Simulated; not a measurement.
# Y2Al3Si2 at 3 levels of theory: results, times and hardware

The system is a crystal of composition Y2Al3Si2. A relaxation of cell and atoms at the r²SCAN level (7 atoms, 6×6×3 k mesh) finished in 45 s, on 2 threads of an Arm Neoverse V2. Every run below took under five minutes.

Starting cell: 7 atoms, space group C2/m, edges of 5.494, 5.494 and 6.617 Å, angles of 100.6°, 100.6° and 43.1°, 19.11 Å³ per atom. Relaxations of cell and atoms, computed with an electronic-structure code. Settings: no spin polarisation.
- LDA (plane waves to 420 eV with PAW (an earlier set); 6×6×3 mesh): 20 s on 2 threads of an Arm Neoverse V2; relaxed volume 18.23 Å³/atom, no gap
- PBE (plane waves to 420 eV with PAW (an earlier set); 6×6×3 mesh): 19 s on 2 threads of an Arm Neoverse V2; relaxed volume 19.19 Å³/atom, no gap
- r²SCAN (plane waves to 500 eV with PAW (an earlier set); 6×6×3 mesh): 45 s on 2 threads of an Arm Neoverse V2; relaxed volume 19.04 Å³/atom, no gap
- r²SCAN (plane waves to 500 eV with PAW; 10×10×6 mesh; also fields on a grid): 4.5 min on 4 threads of an Intel Xeon at 2.5 GHz (Skylake/Cascade Lake); relaxed volume 19.03 Å³/atom, no gap

No ratio to PBE is drawn for r²SCAN (6×6×3 mesh) or r²SCAN (10×10×6 mesh), since the runs differ in hardware or settings.

The r²SCAN (6×6×3 mesh) run was launched with `dft run input.yaml --threads 2 --pin off --max-ram 5632MiB --backend cpu --events-out ev --progress --plain --runs-dir out`.

Times are wall-clock times, each measured once on a shared host, where other jobs can slow it. The program was a development build of December 2026, and later builds may differ in speed. The results hold for the settings shown, and need not be converged.
